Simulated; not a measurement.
# How long does CCSD(T) take for C2H7AlBBr?

C2H7AlBBr (SMILES B[CH2][Al]([CH3])[Br]) has 12 atoms, and is taken here as neutral and with spin multiplicity 1. A run at the CCSD(T)/def2-SVP level (127 basis functions) took 44 s, on 2 threads of an AMD EPYC (Zen 3). Every run below took under a minute.

Neighbour distances include: Al–Br 2.28 Å, Al–C 1.94 to 1.98 Å, B–C 1.52 Å, C–H 1.10 Å. Single points, computed with an electronic-structure code. Hardware for each run: 2 threads of an AMD EPYC (Zen 3).

| Method | Basis | Energy (hartree) | Correlation energy (hartree) | Wall time | Notes |
| --- | --- | --- | --- | --- | --- |
| MP2 | def2-TZVPP (281 functions) | −2919.76392 | −0.80626 | 22 s | 17 frozen orbitals |
| CCSD(T) | def2-SVP (127 functions) | −2919.17823 | −0.73495 | 44 s | 17 frozen orbitals |

No ratio is drawn from the two times, since the runs differ in settings.

Another geometry was used too. Neighbour distances include: Al–Br 2.27 Å, Al–C 1.98 to 2.01 Å, B–C 1.53 Å, C–H 1.09 to 1.10 Å. Single point, computed with an electronic-structure code. Settings: def2-SVP (127 functions); no search from other starts. r²SCAN-D4 took 4.5 s on 2 threads of an AMD EPYC (Zen 3). Result: energy −2921.36004 hartree, HOMO–LUMO gap 4.37 eV.

The CCSD(T)/def2-SVP run was launched with `dft run input.yaml --threads 2 --pin off --max-ram 5220MiB --events-out events.jsonl --progress --plain --runs-dir runs`.

Each time is the wall time of a single run on a host shared with other jobs, which makes it rough. The program was a development build of December 2026, and later builds may differ in speed. Unless noted, its times include a search for a lower state from other starts. Results belong to these settings; their convergence is not shown here.
